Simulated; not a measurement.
# C6H18FGeN3 at 11 levels of theory: results, times and hardware

C6H18FGeN3 (SMILES C[N](C)[Ge]([F])([N](C)C)[N](C)C) has 29 atoms, and is taken here as neutral and with spin multiplicity 1. A run at the CCSD(T)/def2-TZVPP level (610 basis functions) needed 96 s, on one NVIDIA H100 GPU and 11 threads of an AMD EPYC 7R13 (Zen 3). Every run below took under five minutes.

Neighbour distances: Ge–F 1.75 Å, Ge–N 1.80 to 1.82 Å, C–N 1.44 Å, C–H 1.09 to 1.10 Å. Single points, run with an electronic-structure code. Hardware for each run: one NVIDIA H100 GPU and 11 threads of an AMD EPYC 7R13 (Zen 3).

| Method | Basis | Energy (hartree) | Correlation energy (hartree) | HOMO–LUMO gap (eV) | Dipole (D) | Wall time | Notes |
| --- | --- | --- | --- | --- | --- | --- | --- |
| LDA | def2-TZVPP (610 functions) | −2573.44001 | – | 4.33 | – | 2.1 s |  |
| revPBE-D4 | def2-TZVPP (610 functions) | −2580.57538 | – | 4.63 | – | 2.2 s |  |
| B97M-V | def2-TZVPP (610 functions) | −2580.38431 | – | 5.02 | – | 3.0 s |  |
| r²SCAN-D4 | def2-TZVPP (610 functions) | −2580.54583 | – | 5.20 | 2.12 | 2.7 s | also forces |
| HSE06-D4 | def2-TZVPP (610 functions) | −2579.98163 | – | 5.93 | – | 2.5 s |  |
| LC-ωPBE | def2-TZVPP (610 functions) | −2580.26294 | – | 11.46 | – | 2.5 s |  |
| PBE0-D4 | def2-TZVPP (610 functions) | −2580.01029 | – | 6.70 | – | 2.2 s |  |
| PBE-QIDH | def2-TZVPP (610 functions) | −2579.60450 | – | – | – | 3.5 s | 19 frozen orbitals |
| MP2 | def2-QZVPP (1199 functions) | −2578.74884 | −2.59516 | – | – | 9.5 s | 19 frozen orbitals |
| RPA@PBE | def2-TZVPP (610 functions) | −2579.48882 | −3.53923 | – | – | 4.4 s | 19 frozen orbitals |
| CCSD(T) | def2-TZVPP (610 functions) | −2578.45363 | −2.36571 | – | – | 96 s | 19 frozen orbitals |

No ratio to LDA/def2-TZVPP is drawn for the higher levels, because of different settings or a GPU on a shared host.

The CCSD(T)/def2-TZVPP run was launched with `dft run in.yaml --threads 11 --pin off --events-out ev --progress --plain --max-ram 166912MiB --backend cuda --devices 0, --max-vram 75GiB`.

Each time is the wall time of a single run on a host shared with other jobs, which makes it rough. The times of the program are those of a development build of December 2026. Unless noted, its times include a search for a lower state from other starts. The results hold for the settings shown, and need not be converged.
